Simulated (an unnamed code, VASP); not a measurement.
# LuCl3 at 2 levels of theory: results, times and hardware

The system is a crystal of composition LuCl3. A relaxation of cell and atoms at the r²SCAN+rVV10 level (4 atoms, 4×4×4 k mesh) finished in 68 s in the unnamed code, on 2 threads of an Intel Xeon at 2.5 GHz (Skylake/Cascade Lake).

Starting cell: 4 atoms, space group Pm-3m, edges of 5.115 Å, angles of 90°, 33.46 Å³ per atom. Relaxation of cell and atoms, run with the unnamed code. Further output: fields on a grid. Settings: plane waves to 500 eV with PAW; a 4×4×4 k mesh; no spin polarisation. r²SCAN+rVV10 took 68 s on 2 threads of an Intel Xeon at 2.5 GHz (Skylake/Cascade Lake). Result: relaxed volume 33.82 Å³/atom, gap 4.74 eV.

Another cell: 4 atoms, space group Pm-3m, edges of 4.362 Å, angles of 90°, 20.75 Å³ per atom. Single point with fields on a grid, run with VASP 6.6.1. Settings: plane waves to 600 eV with PAW (Cl, Lu); a 6×6×6 k mesh; no spin polarisation; PBE with 1 MPI rank on an Intel Xeon. Result: gap 1.10 eV, pressure 0.0 GPa.

The r²SCAN+rVV10 run was launched with `dft run input.yaml --threads 2 --pin off --max-ram 2211MiB --backend cpu --events-out ev --progress --plain --runs-dir out`.

Each time is the wall time of a single run on a host shared with other jobs, which makes it rough. The unnamed code was a development build of December 2026, and later builds may differ in speed. Gaps are read on the k mesh, which can miss the band edges. The results hold for the settings shown, and need not be converged.
